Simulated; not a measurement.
# Timings for Bi3: PBE, RPA@PBE and more

Bi3 has 3 atoms, and is taken here with a charge of −1 and with spin multiplicity 3, which need not be its ground state. A run at the RPA@PBE/def2-TZVPD level (168 basis functions) took 13 s, on 4 threads of an Arm Neoverse N1, building on an earlier run. Every run below took under a minute.

Neighbour distances: Bi–Bi 2.96 Å. Single points, computed with an electronic-structure code. Settings: def2-TZVPD (168 functions); unrestricted; no search from other starts; core potential; started from an earlier run. Each one ran with 4 threads of an Arm Neoverse N1.

| Method | Energy (hartree) | Correlation energy (hartree) | Wall time | Notes |
| --- | --- | --- | --- | --- |
| BLYP-D4 | −643.99148 | – | 6.5 s |  |
| PBE-D4 | −644.16325 | – | 4.9 s |  |
| r²SCAN-D4 | −644.37221 | – | 13 s |  |
| LC-ωPBE | −644.13372 | – | 14 s |  |
| PBE0-D4 | −644.08113 | – | 8.0 s |  |
| ωB97M-V | −643.85204 | – | 26 s |  |
| MP2 | −642.11164 | −1.29411 | 9.5 s | 12 frozen orbitals |
| RPA@PBE | −642.34365 | −1.57287 | 13 s | 12 frozen orbitals |

No ratio to PBE-D4 is drawn for the higher levels, because of a start from an earlier run. The highest filled level lies above zero in at least one run, where the extra charge is then held only by the finite basis.

The RPA@PBE run was launched with `dft run in.yaml --threads 4 --pin off --events-out ev --progress --plain --max-ram 3916MiB`.

Times are wall-clock times, each measured once on a shared host, where other jobs can slow it. The times of the program are those of a development build of December 2026. The results hold for the settings shown, and need not be converged.
